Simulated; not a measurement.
# What PBE and HSE06 cost for TaMo17S35

The system is a supercell of composition TaMo17S35 with a charge of −1 per cell. A run at the HSE06 level (53 atoms, 1×1×1 shifted k mesh) finished in 98 s, on 8 threads of an Intel Xeon Platinum 8488C (Sapphire Rapids), building on an earlier run. Every run below took under five minutes.

Cell: 53 atoms, edges of 9.367, 9.367 and 12.083 Å, angles of 90°, 90° and 120°, 17.32 Å³ per atom. Single points with forces, computed with an electronic-structure code. Settings: a 1×1×1 shifted k mesh; no spin polarisation. Hardware for each run: 8 threads of an Intel Xeon Platinum 8488C (Sapphire Rapids).

| Method | Basis | Gap (eV) | Largest force (eV/Å) | Wall time | Notes |
| --- | --- | --- | --- | --- | --- |
| PBE | PAW (an earlier set), 550 eV | 1.27 | 0.006 | 11 s |  |
| r²SCAN | PAW (an earlier set), 500 eV | 1.40 | 0.224 | 15 s |  |
| HSE06 | PAW (an earlier set), 420 eV | – | 0.597 | 98 s | started from an earlier run; also populations and analysis of states |

No ratio to PBE is drawn for r²SCAN or HSE06, since the runs differ in settings. At one k point in this cell, the results of HSE06 may be off.

The HSE06 run was launched with `dft run input.yaml --threads 8 --pin off --max-ram 18841MiB --backend cpu --events-out ev --progress --plain --runs-dir out`.

Times are wall-clock times, each measured once on a host shared with other jobs, which makes it rough. The times of the program are those of a development build of December 2026. Gaps lie between the cell's highest filled and lowest empty level on the k mesh. The 1×1×1 mesh is coarse, and a denser one would cost more. The results hold for the settings shown, and need not be converged.
